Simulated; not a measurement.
# The cost of calculations on InSiHOF

InSiHOF has 5 atoms, and is taken here as neutral and with spin multiplicity 2. A run at the r²SCAN-D4/def2-SVP level (77 basis functions) needed 2.5 s, on 1 thread of an Intel Xeon 6975P-C (Granite Rapids). Every run below took under ten seconds.

Neighbour distances include: In–Si 3.10 Å, In–O 2.21 Å, Si–F 1.76 Å, Si–O 1.57 Å. Single points, computed with an electronic-structure code. Settings: unrestricted. Hardware for each run: 1 thread of an Intel Xeon 6975P-C (Granite Rapids).

| Method | Basis | Energy (hartree) | Wall time | Notes |
| --- | --- | --- | --- | --- |
| r²SCAN-D4 | def2-SVP (77 functions) | −655.12038 | 2.5 s | no search from other starts; core potential |
| HF | STO-3G (47 functions) | −6140.90654 | 1.7 s |  |

No ratio is drawn from the two times, since the runs differ in settings.

The r²SCAN-D4/def2-SVP run was launched with `dft run input.yaml --threads 1 --pin off --max-ram 2610MiB --events-out events.jsonl --progress --plain --runs-dir runs`.

Times are wall-clock times, each measured once on a shared host, where other jobs can slow it. The program was a development build of December 2026, and later builds may differ in speed. Unless noted, its times include a search for a lower state from other starts. The results hold for the settings shown, and need not be converged.
